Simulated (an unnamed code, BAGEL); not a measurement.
What PBE and B3LYP cost for C3H7O

C3H7O has 11 atoms, and is taken here with a charge of +1 and with spin multiplicity 1. A run at the B3LYP/6-31G* level (70 basis functions) needed 8.4 s in BAGEL, on 1 thread of an Arm Neoverse V2.

Neighbour distances: C–O 1.41 Å, C–C 1.47 to 1.48 Å, O–H 0.96 Å, C–H 1.08 to 1.11 Å. Single points, computed with BAGEL 1.2.2. Settings: 6-31G* (70 functions); density fitting with qzvpp-jkfit. Each one ran with 1 thread of an Arm Neoverse V2.

Method  Energy (hartree)  HOMO–LUMO gap (eV)  Wall time
HF      −192.21547        12.45               1.1 s
B3LYP   −193.40354        3.36                8.4 s
PBE0    −193.17211        3.86                8.1 s

No ratio to HF is drawn for B3LYP or PBE0, because of a very short run.

Neighbour distances at the start: C–O 1.38 Å, C–C 1.42 to 1.44 Å, O–H 0.97 Å, C–H 1.08 to 1.11 Å. Geometry optimisation, computed with the unnamed code. Settings: def2-SVP (91 functions). PBE took 52 s on 1 thread of an Intel Xeon at 2.7 GHz. Result: energy −193.03461 hartree.

The B3LYP/6-31G* run was launched with:
    BAGEL_NUM_THREADS=1 BAGEL dft.json > dft.out

Times are wall-clock times, each measured once on a host shared with other jobs, which makes it rough. The unnamed code was a development build of December 2026, and later builds may differ in speed. Unless noted, its times include a search for a lower state from other starts. The results hold for the settings shown, and need not be converged.
